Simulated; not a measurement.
# Timings for C2H9ClHfN2O: PBE and B3LYP5

C2H9ClHfN2O has 16 atoms, and is taken here as neutral and with spin multiplicity 3, which need not be its ground state. A run at the B3LYP5/def2-SVP level (165 basis functions) needed 92 s, on 2 threads of an AMD EPYC 7R13 (Zen 3). Every run below took under five minutes.

Neighbour distances include: Hf–Cl 2.39 Å, Hf–O 1.93 Å, Hf–N 2.02 to 2.03 Å, Hf–C 2.94 Å. Single points with forces, run with an electronic-structure code. Settings: core potential.
- PBE-D4 (def2-TZVPD, 358 functions; unrestricted): 20 s on one NVIDIA H100 GPU and 2 threads of an AMD EPYC 7R13 (Zen 3); energy −774.27804 hartree, dipole 4.68 D
- B3LYP5 (def2-SVP, 165 functions; restricted open-shell): 92 s on 2 threads of an AMD EPYC 7R13 (Zen 3); energy −774.02838 hartree, dipole 6.51 D

No cost ratio is given, since the runs differ in hardware and settings.

The B3LYP5/def2-SVP run was launched with `dft run in.yaml --threads 2 --pin off --events-out ev --progress --plain --max-ram 22528MiB --backend cpu`.

Each time is the wall time of a single run on a shared host, where other jobs can slow it. Other jobs may have used the GPU too. The program was a development build of December 2026, and later builds may differ in speed. Unless noted, its times include a search for a lower state from other starts. The results hold for the settings shown, and need not be converged.
